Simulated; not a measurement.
# Si71AsN96 at 2 levels of theory: results, times and hardware

The system is a supercell of composition Si71AsN96. A run at the r²SCAN level (168 atoms, 1×1×1 k mesh) took 1.8 min, on 8 threads of an Arm Neoverse V2. Every run below took under ten minutes.

Cell: 168 atoms, edges of 13.273, 13.273 and 11.705 Å, angles of 90°, 90° and 120°, 10.63 Å³ per atom. Single points with forces, run with an electronic-structure code. Settings: spin-polarised; total moment held. Hardware for each run: 8 threads of an Arm Neoverse V2.
- PBE (plane waves to 420 eV with PAW (an earlier set); 2×2×2 shifted mesh; started from an earlier run; also populations, field gradients and analysis of states): 6.1 min; gap 0.53 eV, largest force 0.109 eV/Å, net moment 1.00 μB
- r²SCAN (plane waves to 500 eV with PAW (an earlier set); 1×1×1 mesh): 1.8 min; gap 1.02 eV, largest force 0.204 eV/Å, net moment 1.00 μB

No cost ratio is given, since the runs differ in settings.

The r²SCAN run was launched with `dft run input.yaml --threads 8 --pin off --max-ram 19783MiB --backend cpu --events-out ev --progress --plain --runs-dir out`.

Times are wall-clock times, each measured once on a shared host, where other jobs can slow it. The times of the program are those of a development build of December 2026. With spin, its times can include a search for a lower state. Gaps lie between the cell's highest filled and lowest empty level on the k mesh. Results belong to these settings; their convergence is not shown here.
